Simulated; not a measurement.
```
Au Rb Sb
1.0
     4.86921    0.00000    0.00000
    -2.43461    4.21687    0.00000
     0.00000    0.00000    9.53939
Au Rb Sb
2 2 2
Cartesian
  0.0000 0.0000 0.0000
  0.0000 0.0000 4.7697
  -0.0002 2.8114 2.3848
  2.4344 1.4055 7.1545
  -0.0002 2.8114 7.1545
  2.4344 1.4055 2.3848
```

The numbers come from plane-wave PAW DFT: PBE, no spin polarisation, 420 eV, 8×8×4 Γ-centred k points, fermi-dirac occupations (width 0.0741 eV). Nothing was relaxed.

[The picture that belongs here is missing.]

Panels from left to right: valence density on a log scale, ELF, electrostatic potential, in the plane spanned by a and b at height 0.250 along c; atoms within 0.2 Å of the plane are lettered, and the cell is drawn twice along a and b. The fields are smooth PAW ones with compensation charges, not the true ones near nuclei; the deepest part of the potential is clipped and its zero is the program's own.

On a coarse grid of this plane the smooth valence density runs from 0.030 to 23 e/Å³ and the ELF reaches 0.86.

Origin: a known structure type with other elements, at an estimated volume, so it need not be a known compound.

Time and hardware: a run of the calculation behind this (6 atoms in its input) took 28 s on one thread of AMD EPYC 9R45 (Zen 5), with a peak memory of 0.79 GiB. Command: `dft run input.yaml --threads 1 --pin off --max-ram 2560MiB --backend cpu --events-out ev --progress --plain --runs-dir out`. The host was shared, so the time is rough. The program was a development build.
